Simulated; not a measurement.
# How long does CCSD(T) take for C5H12Ge?

C5H12Ge (SMILES C=CC[CH](C)[GeH3]) has 18 atoms, and is taken here as neutral and with spin multiplicity 1. A run at the CCSD(T)/def2-SVP level (162 basis functions) finished in 86 s, on 2 threads of an Arm Neoverse V2. Every run below took under five minutes.

Neighbour distances: Ge–C 1.99 Å, C–C 1.34 to 1.54 Å, Ge–H 1.54 to 1.55 Å, C–H 1.09 to 1.11 Å. Single points, run with an electronic-structure code. Each one ran with 2 threads of an Arm Neoverse V2.

| Method | Basis | Energy (hartree) | Correlation energy (hartree) | Wall time | Notes |
| --- | --- | --- | --- | --- | --- |
| MP2 | def2-TZVPP (371 functions) | −2272.85392 | −1.12286 | 19 s | 14 frozen orbitals |
| CCSD(T) | def2-SVP (162 functions) | −2272.30211 | −1.04639 | 86 s | 14 frozen orbitals |

No cost ratio is given, since the runs differ in settings.

Another geometry was used too. Neighbour distances: Ge–C 1.99 Å, C–C 1.32 to 1.53 Å, Ge–H 1.49 to 1.50 Å, C–H 1.08 to 1.10 Å. Single point, run with an electronic-structure code. Settings: def2-SVP (162 functions); no search from other starts. r²SCAN-D4 took 3.6 s on 2 threads of an Arm Neoverse V2. Result: energy −2274.18282 hartree, HOMO–LUMO gap 6.10 eV.

The CCSD(T)/def2-SVP run was launched with `dft run input.yaml --threads 2 --pin off --max-ram 5220MiB --events-out events.jsonl --progress --plain --runs-dir runs`.

Each time is the wall time of a single run on a host shared with other jobs, which makes it rough. The program was a development build of December 2026, and later builds may differ in speed. Unless noted, its times include a search for a lower state from other starts. The results hold for the settings shown, and need not be converged.
